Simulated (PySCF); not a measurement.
# How long does PBE0 take for C6H3Br2N3?

C6H3Br2N3 (SMILES Brc1cn2ccnc2c(Br)n1) has 14 atoms, and is taken here as neutral and with spin multiplicity 1. An NMR calculation at the PBE0/pcSseg-1 level (250 basis functions) needed 59 s in PySCF, on 1 thread of an Arm Neoverse V1. Every run below took under ten minutes.

Neighbour distances: C–Br 1.87 to 1.88 Å, C–N 1.30 to 1.40 Å, C–C 1.37 to 1.42 Å, C–H 1.09 Å. NMR calculations, computed with PySCF 2.14.0 (with in-house routines). Settings: density fitting. Hardware for each run: 1 thread of an Arm Neoverse V1.
- PBE0 (pcSseg-1, 250 functions; continuum solvent, dimethylsulfoxide): 59 s; mean C shielding 46.5 ppm, mean H shielding 22.94 ppm, HOMO–LUMO gap 4.97 eV
- ωB97X-D (pcSseg-2, 492 functions): 5.3 min; mean C shielding 41.0 ppm, mean H shielding 23.46 ppm, HOMO–LUMO gap 8.28 eV

No ratio is drawn from the two times, since the runs differ in settings.

Times are wall-clock times, each measured once on a host shared with other jobs, which makes it rough. Results belong to these settings; their convergence is not shown here.
